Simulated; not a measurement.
Timings for Ti2H6O7: PBE, PBE0 and more

Ti2H6O7 has 15 atoms, and is taken here with a charge of +1 and with spin multiplicity 2. A run at the PBE0-D4/def2-TZVP level (343 basis functions) needed 48 s, on 4 threads of an Arm Neoverse V2. Every run below took under a minute.

Neighbour distances: Ti–Ti 3.07 Å, Ti–O 1.80 to 1.84 Å, Ti–H 2.37 Å, O–H 0.97 to 0.99 Å. Single points, run with an electronic-structure code. Settings: def2-TZVP (343 functions); unrestricted; no search from other starts. Hardware for each run: 4 threads of an Arm Neoverse V2.

Method   Energy (hartree)  Wall time  Notes
PBE-D4   −2228.52301       18 s       started from an earlier run
B97M-V   −2228.86823       59 s       started from an earlier run
PBE0-D4  −2228.46961       48 s

No ratio to PBE-D4 is drawn for B97M-V or PBE0-D4, because of different settings or a start from an earlier run.

The PBE0-D4 run was launched with:
    dft run in.yaml --threads 4 --pin off --events-out ev --progress --plain --max-ram 4787MiB

Times are wall-clock times, each measured once on a shared host, where other jobs can slow it. The times of the program are those of a development build of December 2026. Results belong to these settings; their convergence is not shown here.
